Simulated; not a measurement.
# ZrO2: results and run times by method

The system is a periodic cell of composition ZrO2. A relaxation of cell and atoms at the r²SCAN level (24 atoms, 6×6×4 k mesh) finished in 3.1 min, on 8 threads of an Intel Xeon Platinum 8259CL (Cascade Lake). Every run below took under five minutes.

Starting cell: 24 atoms, space group Pbca, edges of 5.219, 5.310 and 10.216 Å, angles of 90°, 11.80 Å³ per atom. Relaxations of cell and atoms, run with an electronic-structure code. Further output: fields on a grid. Settings: a 6×6×4 k mesh; no spin polarisation.

| Method | Basis | Relaxed volume (Å³/atom) | Gap (eV) | Wall time | Hardware |
| --- | --- | --- | --- | --- | --- |
| PBE-D3(BJ) | PAW (an earlier set), 420 eV | 11.80 | 3.61 | 1.8 min | 8 threads, AMD EPYC 7R43 (Zen 3) |
| PBEsol | PAW (an earlier set), 420 eV | 11.64 | 3.56 | 2.7 min | 8 threads, AMD EPYC 7R43 (Zen 3) |
| r²SCAN | PAW (an earlier set), 500 eV | 11.81 | 4.12 | 3.1 min | 8 threads, Intel Xeon Platinum 8259CL (Cascade Lake) |

No ratio to PBE-D3(BJ) is drawn for r²SCAN, since the runs differ in hardware and settings.

The r²SCAN run was launched with `dft run input.yaml --threads 8 --pin off --max-ram 22528MiB --backend cpu --events-out ev --progress --plain --runs-dir out`.

Each time is the wall time of a single run on a host shared with other jobs, which makes it rough. The times of the program are those of a development build of December 2026. Gaps are read on the k mesh, which can miss the band edges. Results belong to these settings; their convergence is not shown here.
